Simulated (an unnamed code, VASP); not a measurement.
# The cost of calculations on Mg2I4

The system is a slab of composition Mg2I4. A run at the HSE06 level (6 atoms, 3×3×1 k mesh) took 2.3 min in VASP, on one NVIDIA H100 GPU and 1 MPI rank on an AMD EPYC 7R13 (Zen 3).

Cell: 6 atoms, edges of 4.127, 4.127 and 44.900 Å, angles of 90°, 90° and 120°. Single point with forces and stress, run with VASP 6.6.1. Settings: plane waves to 520 eV with PAW (I, Mg); a 3×3×1 k mesh; no spin polarisation. HSE06 (PRECFOCK = Fast) took 2.3 min on one NVIDIA H100 GPU and 1 MPI rank on an AMD EPYC 7R13 (Zen 3). Result: gap 4.94 eV, largest force 0.157 eV/Å.

The time of HSE06 includes a first step with PBE, which took 28 s.

Another structure of this composition: 6 atoms, edges of 4.131, 4.131 and 24.227 Å, angles of 90°, 90° and 120°. Single point with forces, computed with the unnamed code. Settings: plane waves to 420 eV with PAW; a 9×9×1 k mesh; no spin polarisation; PBE-D3(BJ). Result: gap 3.57 eV, largest force 0.030 eV/Å.

Each step of the HSE06 run was launched with `mpirun -np 1 vasp_std > vasp.out`.

Times are wall-clock times, each measured once on a host shared with other jobs, which makes it rough. Other jobs may have used the GPU too. Gaps lie between the cell's highest filled and lowest empty level on the k mesh. Results belong to these settings; their convergence is not shown here.
